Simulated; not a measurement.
# The cost of calculations on Zn5O3

The system is a crystal of composition Zn5O3. A run at the r²SCAN level (8 atoms, 12×12×4 k mesh) finished in 1.8 min, on 1 thread of an Arm Neoverse V2.

Cell: 8 atoms, space group P3m1, edges of 3.206, 3.206 and 12.188 Å, angles of 90°, 90° and 120°, 13.56 Å³ per atom. Single points with forces and stress, run with an electronic-structure code. Settings: no spin polarisation. Hardware for each run: 1 thread of an Arm Neoverse V2.

| Method | Basis | k mesh | Gap (eV) | Pressure (GPa) | Largest force (eV/Å) | Wall time |
| --- | --- | --- | --- | --- | --- | --- |
| PBE | PAW, 420 eV | 6×6×2 | none | 0.2 | 0.172 | 7.6 s |
| r²SCAN | PAW, 500 eV | 12×12×4 | none | −4.9 | 0.188 | 1.8 min |

No ratio is drawn from the two times, since the runs differ in settings.

The r²SCAN run was launched with `dft run input.yaml --threads 1 --pin off --max-ram 2560MiB --backend cpu --events-out ev --progress --plain --runs-dir out`.

Each time is the wall time of a single run on a host shared with other jobs, which makes it rough. The program was a development build of December 2026, and later builds may differ in speed. Results belong to these settings; their convergence is not shown here.
